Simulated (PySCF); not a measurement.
# How long does ωB97X take for C3H11EuO4?

C3H11EuO4 has 19 atoms, and is taken here with a charge of −1 and with spin multiplicity 1. A run at the ωB97X level (184 basis functions) took 20 s in PySCF, on 4 threads of an Arm Neoverse V1, building on an earlier run. Every run below took under a minute.

Neighbour distances include: Eu–O 2.28 to 2.82 Å, C–O 1.35 Å, Eu–H 2.79 Å, O–H 0.97 Å. Single points with forces, run with PySCF 2.14.0. Settings: Eu lcecp-0-SVP with ECP53, O def2-SVP, C def2-SVP, H def2-SVP (184 functions); density fitting; 7 f electrons in the core, outside the multiplicity; started from an earlier run. Each run used 4 threads of an Arm Neoverse V1.

| Method | Energy (hartree) | HOMO–LUMO gap (eV) | Wall time |
| --- | --- | --- | --- |
| revPBE | −450.94047 | 3.01 | 14 s |
| ωB97X | −450.94058 | 8.91 | 20 s |

No ratio is drawn from the two times, because of a start from an earlier run.

The ωB97X run was launched with `OMP_NUM_THREADS=4 python run.py`.

Each time is the wall time of a single run on a host shared with other jobs, which makes it rough. Results belong to these settings; their convergence is not shown here.
